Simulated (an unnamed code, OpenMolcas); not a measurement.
# C2H3NO at 14 levels of theory: results, times and hardware

C2H3NO (SMILES C=NC=O) has 7 atoms, and is taken here as neutral and with spin multiplicity 1. A run at the CCSD(T)/def2-TZVPP level (166 basis functions) took 54 s in the unnamed code, on 2 threads of an Arm Neoverse N1.

Neighbour distances: C–O 1.20 Å, C–N 1.26 to 1.39 Å, C–H 1.09 to 1.11 Å. Single points, computed with the unnamed code. Each run used 2 threads of an Arm Neoverse N1.

| Method | Basis | Energy (hartree) | Correlation energy (hartree) | HOMO–LUMO gap (eV) | Dipole (D) | Wall time | Notes |
| --- | --- | --- | --- | --- | --- | --- | --- |
| LDA | def2-TZVPP (166 functions) | −206.34033 | – | 3.37 | – | 1.3 s |  |
| BLYP-D4 | def2-TZVPP (166 functions) | −208.00158 | – | 3.54 | – | 2.4 s |  |
| B97M-V | def2-TZVPP (166 functions) | −208.00779 | – | 4.26 | – | 10 s |  |
| r²SCAN-D4 | def2-TZVPP (166 functions) | −207.92573 | – | 3.99 | 2.89 | 5.0 s | also forces |
| HSE06-D4 | def2-TZVPP (166 functions) | −207.79265 | – | 5.38 | – | 3.3 s |  |
| PBE0-D4 | def2-TZVPP (166 functions) | −207.80316 | – | 6.18 | – | 3.0 s |  |
| r²SCANh-D4 | def2-TZVPP (166 functions) | −207.91179 | – | 5.00 | – | 5.5 s |  |
| B2PLYP | def2-TZVPP (166 functions) | −207.88326 | – | – | – | 5.5 s | 4 frozen orbitals |
| MP2 | def2-QZVPP (318 functions) | −207.64662 | −0.79155 | – | – | 20 s | 4 frozen orbitals |
| RPA@PBE | def2-TZVPP (166 functions) | −207.96201 | −1.16398 | – | – | 5.5 s | 4 frozen orbitals |
| CCSD(T) | def2-TZVPP (166 functions) | −207.63510 | −0.78940 | – | – | 54 s | 4 frozen orbitals |

With matching settings and hardware, B2PLYP/def2-TZVPP took about 4.2 times as long as LDA/def2-TZVPP, RPA@PBE/def2-TZVPP about 4.2 times and CCSD(T)/def2-TZVPP about 41 times. No ratio to LDA/def2-TZVPP is drawn for r²SCAN-D4/def2-TZVPP or MP2/def2-QZVPP, since the runs differ in settings.

Another geometry was used too. Neighbour distances: C–O 1.20 Å, C–N 1.25 to 1.34 Å, C–H 1.08 to 1.11 Å. Single points with forces, computed with OpenMolcas 26.06. Each one ran with 1 thread of an Arm Neoverse V1.

| Method | Basis | Energy (hartree) | HOMO–LUMO gap (eV) | Dipole (D) |
| --- | --- | --- | --- | --- |
| SVWN5 | 6-311+G** (106 functions) | −206.32117 | 3.33 | 3.98 |
| HF | def2-SVP (71 functions) | −206.59397 | 14.33 | 4.25 |
| PBE0 | def2-SVP (71 functions) | −207.55797 | 6.18 | 3.73 |

The CCSD(T)/def2-TZVPP run was launched with `dft run in.yaml --threads 2 --pin off --events-out ev --progress --plain --max-ram 4352MiB`.

Each time is the wall time of a single run on a shared host, where other jobs can slow it. The unnamed code was a development build of December 2026, and later builds may differ in speed. Unless noted, its times include a search for a lower state from other starts. Results belong to these settings; their convergence is not shown here.
